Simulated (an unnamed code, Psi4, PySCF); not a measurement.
# What CCSD(T) cost for AlHSCl2

AlHSCl2 (SMILES [SH][Al]([Cl])[Cl]) has 5 atoms, and is taken here as neutral and with spin multiplicity 1. A run at the CCSD(T)/def2-TZVPP level (182 basis functions) finished in 20 s in the unnamed code, on 4 threads of an Arm Neoverse V2.

Neighbour distances: Al–Cl 2.08 Å, Al–S 2.16 Å, S–H 1.35 Å. Single points, computed with the unnamed code.

| Method | Basis | Energy (hartree) | Correlation energy (hartree) | HOMO–LUMO gap (eV) | Wall time | Hardware | Notes |
| --- | --- | --- | --- | --- | --- | --- | --- |
| LDA | def2-TZVPP (182 functions) | −1556.46634 | – | 5.03 | 0.65 s | 4 threads, Arm Neoverse V2 |  |
| BLYP-D4 | def2-TZVPP (182 functions) | −1561.86987 | – | 5.07 | 1.1 s | 4 threads, Arm Neoverse V2 |  |
| B97M-V | def2-TZVPP (182 functions) | −1561.47034 | – | 5.86 | 4.1 s | 4 threads, Arm Neoverse V2 |  |
| r²SCAN-D4 | def2-TZVPP (182 functions) | −1561.75634 | – | – | 4.5 s | 4 threads, Arm Neoverse N1 |  |
| CAM-B3LYP-D4 | def2-TZVPP (182 functions) | −1561.91364 | – | 9.51 | 1.8 s | 4 threads, Arm Neoverse V2 |  |
| HSE06-D4 | def2-TZVPP (182 functions) | −1561.28659 | – | 6.47 | 1.9 s | 4 threads, Arm Neoverse V2 |  |
| PBE0-D4 | def2-TZVPP (182 functions) | −1561.31539 | – | 7.25 | 1.6 s | 4 threads, Arm Neoverse V2 |  |
| PBE-QIDH | def2-TZVPP (182 functions) | −1560.97358 | – | – | 2.3 s | 4 threads, Arm Neoverse V2 | 20 frozen orbitals |
| MP2 | def2-QZVPP (310 functions) | −1560.00668 | −0.68122 | – | 4.8 s | 4 threads, Arm Neoverse V2 | 20 frozen orbitals |
| RPA@PBE | def2-TZVPP (182 functions) | −1560.26690 | −1.03294 | – | 2.1 s | 4 threads, Arm Neoverse V2 | 20 frozen orbitals |
| CCSD(T) | def2-TZVPP (182 functions) | −1559.98168 | −0.69965 | – | 20 s | 4 threads, Arm Neoverse V2 | 20 frozen orbitals |

On like hardware and at like settings, PBE-QIDH/def2-TZVPP took about 2.2 times as long as BLYP-D4/def2-TZVPP, RPA@PBE/def2-TZVPP about 2.0 times and CCSD(T)/def2-TZVPP about 19 times. No ratio to BLYP-D4/def2-TZVPP is drawn for r²SCAN-D4/def2-TZVPP or MP2/def2-QZVPP, since the runs differ in hardware or settings.

Neighbour distances: Al–Cl 2.08 Å, Al–S 2.16 Å, S–H 1.35 Å. Single points, computed with PySCF 2.14.0. Settings: def2-TZVPP (182 functions); density fitting. Each run used 1 thread of an Intel Xeon at 2.3 GHz.

| Method | Energy (hartree) | Correlation energy (hartree) | HOMO–LUMO gap (eV) | Dipole (D) | Notes |
| --- | --- | --- | --- | --- | --- |
| PBE-D4 | −1561.18458 | – | 5.18 | 1.03 |  |
| r²SCAN-D4 | −1561.75653 | – | 5.90 | 1.05 |  |
| PBE0-D4 | −1561.31541 | – | 7.25 | 1.05 |  |
| B2PLYP | −1561.36543 | – | – | – | 20 frozen orbitals |
| MP2 | −1559.90094 | −0.61902 | – | – | 20 frozen orbitals |
| CCSD(T) | −1559.98280 | −0.70088 | – | – | 20 frozen orbitals |

MP2 gives 88 % of the correlation energy of CCSD(T).

Neighbour distances: Al–Cl 2.08 Å, Al–S 2.16 Å, S–H 1.35 Å. Single points, computed with Psi4 1.11. Settings: density fitting. Hardware for each run: 2 threads of an Intel Xeon Platinum 8259CL (Cascade Lake).

| Method | Basis | Energy (hartree) | Correlation energy (hartree) | HOMO–LUMO gap (eV) | Dipole (D) | Notes |
| --- | --- | --- | --- | --- | --- | --- |
| PBE-D4 | def2-TZVPP (182 functions) | −1561.18459 | – | 5.18 | 1.03 |  |
| r²SCAN-D4 | def2-TZVPP (182 functions) | −1561.75624 | – | 5.90 | 1.05 |  |
| B3LYP-D4 | def2-TZVPP (182 functions) | −1561.94193 | – | 6.72 | 1.03 |  |
| MP2 | def2-QZVPP (310 functions) | −1560.00624 | −0.68092 | – | – | 20 frozen orbitals; density fitting for correlation |
| CCSD(T) | def2-TZVPP (182 functions) | −1559.98280 | −0.70088 | – | – | 20 frozen orbitals; density fitting for correlation |

No ratio to PBE-D4/def2-TZVPP is drawn for the higher levels, since the runs differ in settings.

The CCSD(T)/def2-TZVPP (unnamed code) run was launched with `dft run in.yaml --threads 4 --pin off --events-out ev --progress --plain --max-ram 10444MiB`.

Times are wall-clock times, each measured once on a shared host, where other jobs can slow it. The unnamed code was a development build of December 2026, and later builds may differ in speed. Unless noted, its times include a search for a lower state from other starts. Results belong to these settings; their convergence is not shown here.
